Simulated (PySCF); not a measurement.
Timings for AlNH3: PBE, PBE0 and more

AlNH3 has 5 atoms, and is taken here with a charge of +1 and with spin multiplicity 1. A run at the PBE0-D3(BJ)/def2-QZVP level (217 basis functions) finished in 3.2 s in PySCF, on 1 thread of an Arm Neoverse V1. Every run below took under ten seconds.

Neighbour distances: Al–N 2.18 Å, N–H 1.03 Å. Single points, run with PySCF 2.14.0 (with in-house routines). Settings: density fitting. Each run used 1 thread of an Arm Neoverse V1.

Method         Basis                      Energy (hartree)  HOMO–LUMO gap (eV)  Wall time
OPBE           def2-TZVP (86 functions)   −298.70982        3.98                1.6 s
PBE-D3(BJ)     def2-TZVP (86 functions)   −298.57842        3.99                1.5 s
r²SCAN-D3(BJ)  def2-TZVP (86 functions)   −298.71373        4.29                2.8 s
HF             def2-TZVP (86 functions)   −297.93734        10.55               0.25 s
B3LYP-D3(BJ)   def2-TZVP (86 functions)   −298.81456        5.41                0.87 s
HSE06          def2-TZVP (86 functions)   −298.62064        4.97                1.9 s
PBE0-D3(BJ)    def2-TZVP (86 functions)   −298.60288        5.73                0.80 s
PBE0-D3(BJ)    def2-QZVP (217 functions)  −298.61509        5.73                3.2 s

No ratio to PBE-D3(BJ)/def2-TZVP is drawn for the higher levels, because of different settings or a very short run.

Each time is the wall time of a single run on a host shared with other jobs, which makes it rough. The results hold for the settings shown, and need not be converged.
